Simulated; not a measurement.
# What PBE and r²SCAN cost for TiZn16O16

The system is a supercell of composition TiZn16O16 with a charge of +3 per cell. A run at the r²SCAN level (33 atoms, 1×1×1 shifted k mesh) needed 14 s, on 8 threads of an Intel Xeon Platinum 8559C (Emerald Rapids).

Cell: 33 atoms, edges of 6.560, 6.560 and 10.588 Å, angles of 90°, 90° and 120°, 11.96 Å³ per atom. Single points with forces, computed with an electronic-structure code. Settings: a 1×1×1 shifted k mesh; spin-polarised; total moment held. Hardware for each run: 8 threads of an Intel Xeon Platinum 8559C (Emerald Rapids).
- LDA (plane waves to 420 eV with PAW (an earlier set)): 8.7 s; gap 0.27 eV, net moment 1.00 μB
- PBE (plane waves to 550 eV with PAW (an earlier set)): 8.7 s; gap 0.45 eV, largest force 0.021 eV/Å, net moment 1.00 μB
- r²SCAN (plane waves to 500 eV with PAW (an earlier set)): 14 s; gap 0.98 eV, largest force 0.177 eV/Å, net moment 1.00 μB

No ratio to PBE is drawn for r²SCAN, since the runs differ in settings.

The r²SCAN run was launched with `dft run input.yaml --threads 8 --pin off --max-ram 19783MiB --backend cpu --events-out ev --progress --plain --runs-dir out`.

Each time is the wall time of a single run on a host shared with other jobs, which makes it rough. The program was a development build of December 2026, and later builds may differ in speed. With spin, its times can include a search for a lower state. Gaps lie between the cell's highest filled and lowest empty level on the k mesh. The 1×1×1 mesh is coarse, and a denser one would cost more. Some runs may not have reached the lowest state. Results belong to these settings; their convergence is not shown here.
